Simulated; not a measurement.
# CHGeLiO at 2 levels of theory: results, times and hardware

CHGeLiO has 5 atoms, and is taken here as neutral and with spin multiplicity 1. A run at the r²SCAN-D4/def2-SVP level (74 basis functions) needed 6.0 s, on 1 thread of an AMD EPYC (Zen 3).

Neighbour distances include: Ge–O 1.96 Å, Ge–C 1.99 Å, Li–Ge 2.71 Å, C–O 1.27 Å. Single points, run with an electronic-structure code. Each run used 1 thread of an AMD EPYC (Zen 3).

| Method | Basis | Energy (hartree) | Wall time | Notes |
| --- | --- | --- | --- | --- |
| r²SCAN-D4 | def2-SVP (74 functions) | −2197.91087 | 6.0 s | no search from other starts |
| HF | STO-3G (34 functions) | −2170.78400 | 0.88 s |  |

No ratio is drawn from the two times, since the runs differ in settings.

The r²SCAN-D4/def2-SVP run was launched with `dft run input.yaml --threads 1 --pin off --max-ram 2610MiB --events-out events.jsonl --progress --plain --runs-dir runs`.

Each time is the wall time of a single run on a host shared with other jobs, which makes it rough. The program was a development build of December 2026, and later builds may differ in speed. Unless noted, its times include a search for a lower state from other starts. The results hold for the settings shown, and need not be converged.
